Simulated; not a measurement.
# Timings for C6W: PBE, PBE0 and more

C6W has 7 atoms, and is taken here with a charge of +1 and with spin multiplicity 2. A run at the PBE0-D4/def2-TZVP level (226 basis functions) needed 20 s, on 4 threads of an Arm Neoverse V2. Every run below took under a minute.

Neighbour distances: W–C 1.84 to 2.72 Å, C–C 1.29 to 1.35 Å. Single points, computed with an electronic-structure code. Settings: def2-TZVP (226 functions); unrestricted; no search from other starts; core potential. Each run used 4 threads of an Arm Neoverse V2.
- PBE-D4 (started from an earlier run): 11 s; energy −294.95225 hartree
- r²SCAN-D4 (started from an earlier run): 23 s; energy −295.08071 hartree
- PBE0-D4: 20 s; energy −294.87233 hartree

No ratio to PBE-D4 is drawn for r²SCAN-D4 or PBE0-D4, because of different settings or a start from an earlier run. ⟨S²⟩ of the unrestricted determinant reaches 1.87, against 0.75 for a pure spin state.

The PBE0-D4 run was launched with `dft run in.yaml --threads 4 --pin off --events-out ev --progress --plain --max-ram 4787MiB`.

Each time is the wall time of a single run on a host shared with other jobs, which makes it rough. The program was a development build of December 2026, and later builds may differ in speed. The results hold for the settings shown, and need not be converged.
